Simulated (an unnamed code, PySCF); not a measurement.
What r²SCAN and CCSD(T) cost for C4H9N

C4H9N (SMILES C=NC(C)C) has 14 atoms, and is taken here as neutral and with spin multiplicity 1. A run at the CCSD(T)/def2-SVP level (115 basis functions) needed 8.1 s in the unnamed code, on 4 threads of an Arm Neoverse V1.

Neighbour distances: C–N 1.26 to 1.45 Å, C–C 1.52 Å, C–H 1.10 to 1.11 Å. Single points, run with the unnamed code. Hardware for each run: 4 threads of an Arm Neoverse V1.

Method   Basis                       Energy (hartree)  Correlation energy (hartree)  Wall time  Notes
MP2      def2-TZVPP (281 functions)  −212.11095        −0.89376                      4.5 s      5 frozen orbitals
CCSD(T)  def2-SVP (115 functions)    −211.80043        −0.81813                      8.1 s      5 frozen orbitals

No ratio is drawn from the two times, since the runs differ in settings.

Another geometry was used too. Neighbour distances: C–N 1.25 to 1.44 Å, C–C 1.53 Å, C–H 1.08 to 1.11 Å. TDDFT calculation with polarisability, computed with PySCF 2.14.0 (with in-house routines). Settings: def2-SVPD (172 functions); density fitting; PBE0 (6 singlets and 2 triplets). Result: lowest singlet excitation 4.94 eV, HOMO–LUMO gap 6.99 eV.

Neighbour distances: C–N 1.25 to 1.44 Å, C–C 1.53 Å, C–H 1.08 to 1.11 Å. Single point, run with the unnamed code. Settings: def2-SVP (115 functions); no search from other starts. r²SCAN-D4 took 1.1 s on 4 threads of an Arm Neoverse V1. Result: energy −212.27819 hartree.

The CCSD(T)/def2-SVP run was launched with:
    dft run input.yaml --threads 4 --pin off --max-ram 8700MiB --events-out events.jsonl --progress --plain --runs-dir runs

Each time is the wall time of a single run on a shared host, where other jobs can slow it. The times of the unnamed code are those of a development build of December 2026. Unless noted, its times include a search for a lower state from other starts. Results belong to these settings; their convergence is not shown here.
